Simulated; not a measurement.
# The cost of calculations on C2H4B

C2H4B (SMILES [CH+]=BC) has 7 atoms, and is taken here with a charge of +1 and with spin multiplicity 1. A run at the CCSD(T)/def2-TZVPP level (149 basis functions) needed 33 s, on 2 threads of an Arm Neoverse V2. Every run below took under a minute.

Neighbour distances: B–C 1.43 to 1.47 Å, C–H 1.08 to 1.12 Å. Single points, run with an electronic-structure code. Settings: def2-TZVPP (149 functions). Hardware for each run: 2 threads of an Arm Neoverse V2.

| Method | Energy (hartree) | Correlation energy (hartree) | HOMO–LUMO gap (eV) | Wall time | Notes |
| --- | --- | --- | --- | --- | --- |
| PBE-D4 | −102.87090 | – | – | 3.7 s |  |
| r²SCAN-D4 | −102.95401 | – | – | 6.5 s |  |
| B3LYP-D4 | −103.04283 | – | – | 3.6 s |  |
| PBE0-D4 | −102.88782 | – | 2.14 | 3.1 s |  |
| ωB97M-V | −102.97505 | – | – | 15 s |  |
| CCSD(T) | −102.77977 | −0.42067 | – | 33 s | 3 frozen orbitals |

With matching settings and hardware, r²SCAN-D4 took about 1.8 times as long as PBE-D4, ωB97M-V about 4.0 times and CCSD(T) about 8.9 times.

The CCSD(T) run was launched with `dft run in.yaml --threads 2 --pin off --events-out ev --progress --plain --max-ram 4352MiB`.

Times are wall-clock times, each measured once on a host shared with other jobs, which makes it rough. The program was a development build of December 2026, and later builds may differ in speed. Unless noted, its times include a search for a lower state from other starts. Results belong to these settings; their convergence is not shown here.
